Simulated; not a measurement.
What HF and r²SCAN cost for InGeSiH3

InGeSiH3 (SMILES [GeH2]=[Si-][InH+]) has 6 atoms, and is taken here as neutral and with spin multiplicity 1. A run at the r²SCAN-D4/def2-SVP level (91 basis functions) needed 1.9 s, on 2 threads of an Intel Xeon Platinum 8259CL (Cascade Lake).

Neighbour distances: In–Si 2.81 Å, Ge–Si 2.42 Å, In–H 2.06 Å, Ge–H 1.63 to 1.77 Å. Single points, run with an electronic-structure code. Each one ran with 2 threads of an Intel Xeon Platinum 8259CL (Cascade Lake).

Method     Basis                    Energy (hartree)  HOMO–LUMO gap (eV)  Wall time  Notes
r²SCAN-D4  def2-SVP (91 functions)  −2558.00042       1.24                1.9 s      no search from other starts; core potential
HF         STO-3G (57 functions)    −8021.73224       –                   0.99 s

No ratio is drawn from the two times, since the runs differ in settings.

The r²SCAN-D4/def2-SVP run was launched with:
    dft run input.yaml --threads 2 --pin off --max-ram 4350MiB --events-out events.jsonl --progress --plain --runs-dir runs

Each time is the wall time of a single run on a host shared with other jobs, which makes it rough. The program was a development build of December 2026, and later builds may differ in speed. Unless noted, its times include a search for a lower state from other starts. Results belong to these settings; their convergence is not shown here.
